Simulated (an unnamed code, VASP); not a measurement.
The cost of calculations on Ta2PtN4

The system is a crystal of composition Ta2PtN4. A relaxation of cell and atoms at the r²SCAN+rVV10 level (7 atoms, 8×8×8 k mesh) needed 2.0 min in the unnamed code, on 4 threads of an Intel Xeon at 2.5 GHz (Skylake/Cascade Lake).

Starting cell: 7 atoms, space group I-42m, edges of 5.846 Å, angles of 132.4°, 132.4° and 69.6°, 15.26 Å³ per atom. Relaxation of cell and atoms, run with the unnamed code. Settings: plane waves to 500 eV with PAW; an 8×8×8 k mesh; no spin polarisation. r²SCAN+rVV10 took 2.0 min on 4 threads of an Intel Xeon at 2.5 GHz (Skylake/Cascade Lake). Result: relaxed volume 15.32 Å³/atom, no gap.

The cell is the same as at the start above. Single point with forces, stress and fields on a grid, run with VASP 6.6.1. Settings: plane waves to 600 eV with PAW (N, Pt, Ta_pv); an 8×8×8 k mesh; no spin polarisation; PBEsol. Result: no gap, pressure 0.6 GPa, largest force 0.074 eV/Å.

The r²SCAN+rVV10 run was launched with:
    dft run input.yaml --threads 4 --pin off --max-ram 4608MiB --backend cpu --events-out ev --progress --plain --runs-dir out

Each time is the wall time of a single run on a shared host, where other jobs can slow it. The times of the unnamed code are those of a development build of December 2026. Results belong to these settings; their convergence is not shown here.
